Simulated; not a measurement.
# CH2BrFSn at 2 levels of theory: results, times and hardware

CH2BrFSn (SMILES [CH2]=[Sn]([F])[Br]) has 6 atoms, and is taken here as neutral and with spin multiplicity 1. A run at the r²SCAN-D4/def2-SVP level (96 basis functions) took 9.6 s, on 1 thread of an AMD EPYC (Zen 3). Every run below took under ten seconds.

Neighbour distances: Sn–Br 2.54 Å, Sn–F 2.04 Å, Sn–C 2.16 Å, C–H 1.10 Å. Single points, run with an electronic-structure code. Each one ran with 1 thread of an AMD EPYC (Zen 3).

| Method | Basis | Energy (hartree) | Wall time | Notes |
| --- | --- | --- | --- | --- |
| r²SCAN-D4 | def2-SVP (96 functions) | −2927.17407 | 9.6 s | no search from other starts; core potential |
| HF | STO-3G (57 functions) | −8644.48221 | 4.5 s |  |

No cost ratio is given, since the runs differ in settings. A busy host probably lengthened the run of r²SCAN-D4/def2-SVP.

The r²SCAN-D4/def2-SVP run was launched with `dft run input.yaml --threads 1 --pin off --max-ram 2610MiB --events-out events.jsonl --progress --plain --runs-dir runs`.

Times are wall-clock times, each measured once on a host shared with other jobs, which makes it rough. The times of the program are those of a development build of December 2026. Unless noted, its times include a search for a lower state from other starts. The results hold for the settings shown, and need not be converged.
